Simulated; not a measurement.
# The cost of calculations on CH6BGaS

CH6BGaS (SMILES B[CH2][GaH][SH]) has 10 atoms, and is taken here as neutral and with spin multiplicity 3, which need not be its ground state. A run at the PBE0/def2-TZVPD level (228 basis functions) finished in 2.1 min, on 2 threads of an Arm Neoverse N1. Every run below took under five minutes.

Neighbour distances include: Ga–S 2.22 Å, Ga–C 2.02 Å, B–C 1.53 Å, Ga–H 1.56 Å. Single point, run with an electronic-structure code. Settings: def2-TZVPD (228 functions); unrestricted. PBE0 took 2.1 min on 2 threads of an Arm Neoverse N1. Result: energy −2389.02090 hartree.

Another geometry was used too. Neighbour distances include: Ga–S 2.23 Å, Ga–C 2.07 Å, B–C 1.54 Å, Ga–H 1.59 Å. Single point, run with an electronic-structure code. Settings: def2-SVP (108 functions); unrestricted; no search from other starts. r²SCAN-D4 took 7.5 s on 2 threads of an Arm Neoverse N1. Result: energy −2388.98213 hartree.

The PBE0/def2-TZVPD run was launched with `dft run input.yaml --threads 2 --pin off --max-ram 4350MiB --events-out events.jsonl --progress --plain --runs-dir runs`.

Times are wall-clock times, each measured once on a shared host, where other jobs can slow it. The program was a development build of December 2026, and later builds may differ in speed. Unless noted, its times include a search for a lower state from other starts. The results hold for the settings shown, and need not be converged.
